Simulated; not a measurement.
# BSiH4OCl at 2 levels of theory: results, times and hardware

BSiH4OCl (SMILES OB([SiH3])Cl) has 8 atoms, and is taken here as neutral and with spin multiplicity 3, which need not be its ground state. A run at the LC-ωPBE/def2-TZVP level (160 basis functions) finished in 5.5 s, on 2 threads of an Arm Neoverse V2. Every run below took under ten seconds.

Neighbour distances include: B–Cl 1.78 Å, B–Si 2.02 Å, B–O 1.34 Å, Si–H 1.49 Å. Single points, run with an electronic-structure code. Settings: unrestricted. Each run used 2 threads of an Arm Neoverse V2.

| Method | Basis | Energy (hartree) | Wall time |
| --- | --- | --- | --- |
| B97 | 6-31G* (72 functions) | −851.88767 | 7.5 s |
| LC-ωPBE | def2-TZVP (160 functions) | −851.85170 | 5.5 s |

No ratio is drawn from the two times, since the runs differ in settings.

The LC-ωPBE/def2-TZVP run was launched with `dft run in.yaml --threads 2 --pin off --events-out ev --progress --plain --max-ram 4352MiB`.

Each time is the wall time of a single run on a shared host, where other jobs can slow it. The times of the program are those of a development build of December 2026. Unless noted, its times include a search for a lower state from other starts. The results hold for the settings shown, and need not be converged.
